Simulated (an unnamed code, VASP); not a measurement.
# What r²SCAN cost for MoF6

The system is a crystal of composition MoF6. A relaxation of cell and atoms at the r²SCAN+rVV10 level (7 atoms, 6×6×6 k mesh) took 54 s in the unnamed code, on 4 threads of an Arm Neoverse V1.

Starting cell: 7 atoms, space group R-3, edges of 5.872 Å, angles of 55.3°, 18.23 Å³ per atom. Relaxation of cell and atoms, computed with the unnamed code. Settings: plane waves to 500 eV with PAW; a 6×6×6 k mesh; no spin polarisation. r²SCAN+rVV10 took 54 s on 4 threads of an Arm Neoverse V1. Result: relaxed volume 13.38 Å³/atom, gap 4.57 eV.

The cell is the same as at the start above. Single point with forces, stress and fields on a grid, run with VASP 6.6.1. Settings: plane waves to 600 eV with PAW (F, Mo_sv); a 6×6×6 k mesh; no spin polarisation; PBEsol. Result: gap 4.31 eV, pressure 0.5 GPa, largest force 0.194 eV/Å.

The r²SCAN+rVV10 run was launched with `dft run input.yaml --threads 4 --pin off --max-ram 4608MiB --backend cpu --events-out ev --progress --plain --runs-dir out`.

Times are wall-clock times, each measured once on a host shared with other jobs, which makes it rough. The unnamed code was a development build of December 2026, and later builds may differ in speed. Gaps are read on the k mesh, which can miss the band edges. The results hold for the settings shown, and need not be converged.
